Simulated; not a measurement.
# What HF and r²SCAN cost for Al2N2H4F4

Al2N2H4F4 (SMILES [NH3+][Al-]([F])([F])[NH+]=[Al-]([F])[F]) has 12 atoms, and is taken here as neutral and with spin multiplicity 1. A run at the r²SCAN-D4/def2-SVP level (140 basis functions) took 4.2 s, on 2 threads of an Arm Neoverse V2. Every run below took under ten seconds.

Neighbour distances: Al–F 1.65 to 1.66 Å, Al–N 1.77 to 2.02 Å, N–H 1.01 to 1.02 Å. Single points, computed with an electronic-structure code. Hardware for each run: 2 threads of an Arm Neoverse V2.
- r²SCAN-D4 (def2-SVP, 140 functions; no search from other starts): 4.2 s; energy −995.75665 hartree, HOMO–LUMO gap 5.45 eV
- HF (STO-3G, 52 functions): 0.30 s; energy −980.27535 hartree

No cost ratio is given, since the runs differ in settings.

The r²SCAN-D4/def2-SVP run was launched with `dft run input.yaml --threads 2 --pin off --max-ram 6090MiB --events-out events.jsonl --progress --plain --runs-dir runs`.

Each time is the wall time of a single run on a host shared with other jobs, which makes it rough. The program was a development build of December 2026, and later builds may differ in speed. Unless noted, its times include a search for a lower state from other starts. The results hold for the settings shown, and need not be converged.
